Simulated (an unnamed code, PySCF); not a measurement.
# C2H2Cl at 17 levels of theory: results, times and hardware

C2H2Cl has 5 atoms, and is taken here with a charge of −1 and with spin multiplicity 1.

Neighbour distances: C–Cl 1.65 Å, C–C 1.30 Å, C–H 1.08 to 1.09 Å. Single points, computed with the unnamed code. Settings: STO-3G (21 functions). Each run used 1 thread of an Arm Neoverse V1.

| Method | Energy (hartree) | Correlation energy (hartree) | Wall time | Notes |
| --- | --- | --- | --- | --- |
| PBE | −531.07495 | – | 1.2 s |  |
| SVWN5 | −529.12050 | – | 0.72 s |  |
| r²SCAN | −531.33572 | – | 2.8 s |  |
| HF | −530.24917 | – | 0.12 s |  |
| HSE06 | −531.15207 | – | 1.4 s |  |
| PBE0 | −531.16469 | – | 1.1 s |  |
| ωB97M-V | −531.42182 | – | 19 s |  |
| B2PLYP | −531.07668 | – | 1.5 s | 7 frozen orbitals |
| MP2 | −530.34995 | −0.10078 | 0.14 s | 7 frozen orbitals |
| RPA@PBE | −530.44231 | −0.20387 | 1.6 s | 7 frozen orbitals |
| CCSD(T) | −530.38007 | −0.13090 | 0.20 s | 7 frozen orbitals |
| CCSDT | −530.38044 | −0.13127 | 0.40 s | 7 frozen orbitals |
| CCSDT(Q) | −530.38066 | −0.13150 | 0.46 s | 7 frozen orbitals |
| CCSDTQ | −530.38069 | −0.13153 | 8.7 s | 7 frozen orbitals |
| full CI | −530.38070 | – | 19 s | 7 frozen orbitals |

On like hardware and at like settings, B2PLYP took about 1.3 times as long as PBE, RPA@PBE about 1.4 times and full CI about 16 times. No ratio to PBE is drawn for some of the others, because of different settings or a very short run. CCSDTQ lies 0.62 millihartree below CCSD(T).

Another geometry was used too. Neighbour distances: C–Cl 1.93 Å, C–C 1.35 Å, C–H 1.10 Å. Single points, computed with PySCF 2.14.0 (with in-house routines). Settings: ma-def2-TZVP (123 functions); density fitting. Each one ran with 1 thread of an Arm Neoverse N1.

| Method | Energy (hartree) | HOMO–LUMO gap (eV) |
| --- | --- | --- |
| PBE-D3(BJ) | −537.32434 | 2.85 |
| r²SCAN-D3(BJ) | −537.53108 | 3.66 |
| HSE06 | −537.38408 | 3.81 |

The highest filled level lies above zero in at least one run, where the extra charge is then held only by the finite basis.

The full CI/STO-3G run was launched with `dft run molecule.yaml --threads 1 --pin off --max-ram 2610MiB --events-out events.jsonl --progress --plain --runs-dir runs`.

Each time is the wall time of a single run on a shared host, where other jobs can slow it. The unnamed code was a development build of December 2026, and later builds may differ in speed. Unless noted, its times include a search for a lower state from other starts. Results belong to these settings; their convergence is not shown here.
